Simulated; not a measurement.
B6P6H22: results and run times by method

B6P6H22 has 34 atoms, and is taken here with a charge of +1 and with spin multiplicity 2. A run at the PBE0-D4/def2-SVP level (302 basis functions) took 65 s, on 4 threads of an Arm Neoverse V1.

Neighbour distances: B–P 1.95 to 1.96 Å, P–H 1.41 to 1.42 Å, B–H 1.21 to 1.22 Å. Single points, computed with an electronic-structure code. Settings: def2-SVP (302 functions); unrestricted; no search from other starts. Each one ran with 4 threads of an Arm Neoverse V1.

Method   Energy (hartree)  Wall time  Notes
PBE-D4   −2208.31093       74 s       started from an earlier run
PBE0-D4  −2208.55252       65 s

No cost ratio is given, since the runs differ in settings.

The PBE0-D4 run was launched with:
    dft run in.yaml --threads 4 --pin off --events-out ev --progress --plain --max-ram 6963MiB

Each time is the wall time of a single run on a host shared with other jobs, which makes it rough. The program was a development build of December 2026, and later builds may differ in speed. Results belong to these settings; their convergence is not shown here.
